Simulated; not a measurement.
# CoN at 4 levels of theory: results, times and hardware

The system is a crystal of composition CoN. A run at the r²SCAN level (2 atoms, 18×18×18 k mesh) took 2.0 min, on 1 thread of an Arm Neoverse V1. Every run below took under five minutes.

Cell: 2 atoms, space group F-43m, edges of 3.004 Å, angles of 60°, 9.58 Å³ per atom. Single points with forces and stress, computed with an electronic-structure code.
- LDA (plane waves to 420 eV with PAW; 18×18×18 mesh; no spin polarisation; also bands on a path, DOS, Bader charges, populations and fields on a grid): 37 s on 1 thread of an Arm Neoverse V1; no gap, pressure −16.1 GPa
- PBE (plane waves to 520 eV with PAW; 20×20×20 mesh; no spin polarisation): 4.3 s on 2 threads of an Arm Neoverse V1; no gap, pressure 0.1 GPa
- r²SCAN (plane waves to 500 eV with PAW; 18×18×18 mesh; spin-polarised; also bands on a path, DOS, Bader charges, populations and fields on a grid): 2.0 min on 1 thread of an Arm Neoverse V1; no gap, pressure −3.5 GPa, net moment 0.71 μB

No ratio to PBE is drawn for r²SCAN, since the runs differ in hardware and settings.

Starting cell: 2 atoms, space group F-43m, edges of 3.070 Å, angles of 60°, 10.23 Å³ per atom. Relaxation of cell and atoms, computed with an electronic-structure code. Further output: DOS, Bader charges, populations and fields on a grid. Settings: plane waves to 500 eV with PAW; a 9×9×9 k mesh; spin-polarised; started from an earlier run. r²SCAN+U (U = 5.87 eV on Co) took 40 s on 2 threads of an Intel Xeon 6975P-C (Granite Rapids). Result: relaxed volume 11.90 Å³/atom, no gap, net moment 2.00 μB.

The r²SCAN run was launched with `dft run input.yaml --threads 1 --pin off --max-ram 2560MiB --backend cpu --events-out ev --progress --plain --runs-dir out`.

Each time is the wall time of a single run on a shared host, where other jobs can slow it. The times of the program are those of a development build of December 2026. With spin, its times can include a search for a lower state. Some runs may not have reached the lowest state. Results belong to these settings; their convergence is not shown here.
